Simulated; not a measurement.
# Timings for BSi2H3F: PBE0, CCSD(T) and more

BSi2H3F has 7 atoms, and is taken here with a charge of −1 and with spin multiplicity 1. A run at the CCSD(T)/def2-SVPD level (115 basis functions) needed 4.8 s, on 2 threads of an Intel Xeon 6975P-C (Granite Rapids). Every run below took under ten seconds.

Neighbour distances: Si–F 1.69 Å, B–Si 1.81 to 1.94 Å, Si–H 1.51 to 1.77 Å, B–H 1.31 Å. Single points, computed with an electronic-structure code. Each one ran with 2 threads of an Intel Xeon 6975P-C (Granite Rapids).

| Method | Basis | Energy (hartree) | Correlation energy (hartree) | HOMO–LUMO gap (eV) | Wall time | Notes |
| --- | --- | --- | --- | --- | --- | --- |
| PBE0 | def2-TZVPD (190 functions) | −705.21148 | – | 3.88 | 3.3 s | also forces |
| MP2 | def2-TZVPPD (224 functions) | −704.41724 | −0.61145 | – | 4.2 s | 12 frozen orbitals |
| CCSD(T) | def2-SVPD (115 functions) | −704.01824 | −0.56247 | – | 4.8 s | 12 frozen orbitals |

No ratio to PBE0/def2-TZVPD is drawn for MP2/def2-TZVPPD or CCSD(T)/def2-SVPD, since the runs differ in settings.

The CCSD(T)/def2-SVPD run was launched with `dft run input.yaml --threads 2 --pin off --max-ram 4350MiB --events-out events.jsonl --progress --plain --runs-dir runs`.

Each time is the wall time of a single run on a shared host, where other jobs can slow it. The program was a development build of December 2026, and later builds may differ in speed. Unless noted, its times include a search for a lower state from other starts. Results belong to these settings; their convergence is not shown here.
